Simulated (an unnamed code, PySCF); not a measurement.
# Timings for NbF5: PBE, CCSD(T) and more

NbF5 (SMILES [F][Nb]([F])([F])([F])[F]) has 6 atoms, and is taken here as neutral and with spin multiplicity 1. A run at the CCSD(T)/def2-TZVPP level (211 basis functions) took 4.3 min in the unnamed code, on 4 threads of an Arm Neoverse V2.

Neighbour distances: Nb–F 1.83 to 1.86 Å. Single points, computed with the unnamed code. Settings: core potential. Hardware for each run: 4 threads of an Arm Neoverse V2.

| Method | Basis | Energy (hartree) | Correlation energy (hartree) | HOMO–LUMO gap (eV) | Wall time | Notes |
| --- | --- | --- | --- | --- | --- | --- |
| BLYP-D4 | def2-TZVPP (211 functions) | −556.73343 | – | 6.17 | 1.9 s |  |
| revPBE-D4 | def2-TZVPP (211 functions) | −556.65519 | – | 6.18 | 1.8 s |  |
| B97M-V | def2-TZVPP (211 functions) | −556.59452 | – | 6.86 | 7.0 s |  |
| r²SCAN-D4 | def2-TZVPP (211 functions) | −556.60580 | – | 6.71 | 4.0 s | also forces |
| HSE06-D4 | def2-TZVPP (211 functions) | −556.24803 | – | 8.16 | 2.6 s |  |
| PBE0-D4 | def2-TZVPP (211 functions) | −556.26883 | – | 8.96 | 2.4 s |  |
| r²SCANh-D4 | def2-TZVPP (211 functions) | −556.54898 | – | 7.76 | 4.3 s |  |
| B2PLYP | def2-TZVPP (211 functions) | −556.41721 | – | – | 4.7 s | 5 frozen orbitals |
| MP2 | def2-QZVPP (366 functions) | −556.00232 | −1.88119 | – | 12 s | 5 frozen orbitals |
| RPA@PBE | def2-TZVPP (211 functions) | −556.48275 | −2.51640 | – | 6.0 s | 5 frozen orbitals |
| CCSD(T) | def2-TZVPP (211 functions) | −555.84477 | −1.75163 | – | 4.3 min | 5 frozen orbitals |

On like hardware and at like settings, B2PLYP/def2-TZVPP took about 2.5 times as long as BLYP-D4/def2-TZVPP, RPA@PBE/def2-TZVPP about 3.2 times and CCSD(T)/def2-TZVPP about 130 times. No ratio to BLYP-D4/def2-TZVPP is drawn for r²SCAN-D4/def2-TZVPP or MP2/def2-QZVPP, since the runs differ in settings.

Neighbour distances: Nb–F 1.83 to 1.86 Å. Single points, run with PySCF 2.14.0. Settings: density fitting; core potential. Hardware for each run: 2 threads of an AMD EPYC 9R45 (Zen 5).

| Method | Basis | Energy (hartree) | Correlation energy (hartree) | HOMO–LUMO gap (eV) | Dipole (D) | Notes |
| --- | --- | --- | --- | --- | --- | --- |
| PBE-D4 | def2-TZVPP (211 functions) | −556.33375 | – | 6.17 | 0.01 |  |
| r²SCAN-D4 | def2-TZVPP (211 functions) | −556.60583 | – | 6.70 | 0.01 |  |
| PBE0-D4 | def2-TZVPP (211 functions) | −556.26891 | – | 8.96 | 0.01 |  |
| PBE-QIDH | def2-TZVPP (211 functions) | −556.14333 | – | – | – | 5 frozen orbitals |
| MP2 | def2-TZVPP (211 functions) | −555.80700 | −1.71391 | – | – | 5 frozen orbitals |
| CCSD(T) | def2-TZVP (195 functions) | −555.76693 | −1.69056 | – | – | 5 frozen orbitals |

The CCSD(T)/def2-TZVPP run was launched with `dft run in.yaml --threads 4 --pin off --events-out ev --progress --plain --max-ram 10444MiB`.

Times are wall-clock times, each measured once on a host shared with other jobs, which makes it rough. The unnamed code was a development build of December 2026, and later builds may differ in speed. Unless noted, its times include a search for a lower state from other starts. The results hold for the settings shown, and need not be converged.
